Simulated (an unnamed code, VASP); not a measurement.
# The cost of calculations on HfCdS3

The system is a crystal of composition HfCdS3. A run at the r²SCAN+rVV10 level (5 atoms, 6×6×6 k mesh) needed 3.9 min in VASP, with 1 MPI rank on an AMD EPYC (Zen 5).

Cell: 5 atoms, space group Pm-3m, edges of 4.905 Å, angles of 90°, 23.60 Å³ per atom. Single points, computed with VASP 6.6.1. Settings: a 6×6×6 k mesh; no spin polarisation.

| Method | Basis | Gap (eV) | Pressure (GPa) | Wall time | Hardware |
| --- | --- | --- | --- | --- | --- |
| PBE | PAW (Cd, Hf_pv, S), 520 eV | none | 1.9 | 26 s | 1 MPI rank, Intel Xeon 6975P-C (Granite Rapids) |
| r²SCAN+rVV10 | PAW (Cd, Hf_pv, S), 550 eV | none | −0.3 | 3.9 min | 1 MPI rank, AMD EPYC (Zen 5) |

No cost ratio is given, since the runs differ in hardware and settings. The time of r²SCAN+rVV10 includes a first step with PBE, which took 44 s.

Starting cell: 5 atoms, space group Pm-3m, edges of 4.886 Å, angles of 90°, 23.33 Å³ per atom. Relaxation of cell and atoms, run with the unnamed code. Settings: plane waves to 500 eV with PAW; a 6×6×6 k mesh; no spin polarisation; r²SCAN+rVV10. Result: relaxed volume 23.60 Å³/atom, no gap.

Each step of the r²SCAN+rVV10 (VASP) run was launched with `mpirun -np 1 vasp_std > vasp.out`.

Each time is the wall time of a single run on a host shared with other jobs, which makes it rough. Results belong to these settings; their convergence is not shown here.
